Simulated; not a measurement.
# ZnGeN2: results and run times by method

The system is a crystal of composition ZnGeN2. A run at the HSE06 level (4 atoms, 6×6×6 k mesh) finished in 2.8 min, on 4 threads of an Arm Neoverse N1. Every run below took under five minutes.

Cell: 4 atoms, space group R3m, edges of 5.570 Å, angles of 32.6°, 11.16 Å³ per atom. Single points with forces, stress and bands on a path, run with an electronic-structure code. Settings: no spin polarisation. Each run used 4 threads of an Arm Neoverse N1.

| Method | Basis | k mesh | Gap (eV) | Pressure (GPa) | Largest force (eV/Å) | Wall time | Notes |
| --- | --- | --- | --- | --- | --- | --- | --- |
| PBE | PAW, 420 eV | 10×10×10 | none | 12.2 | 0.308 | 7.9 s |  |
| r²SCAN | PAW, 500 eV | 10×10×10 | none | 5.9 | 0.003 | 15 s |  |
| HSE06 | PAW, 420 eV | 6×6×6 | 0.73 | 5.8 | 0.229 | 2.8 min | also fields on a grid |

No ratio to PBE is drawn for r²SCAN or HSE06, since the runs differ in settings.

The HSE06 run was launched with `dft run input.yaml --threads 4 --pin off --max-ram 3686MiB --backend cpu --events-out ev --progress --plain --runs-dir out`.

Each time is the wall time of a single run on a shared host, where other jobs can slow it. The program was a development build of December 2026, and later builds may differ in speed. Gaps are read on the k mesh, which can miss the band edges. Results belong to these settings; their convergence is not shown here.
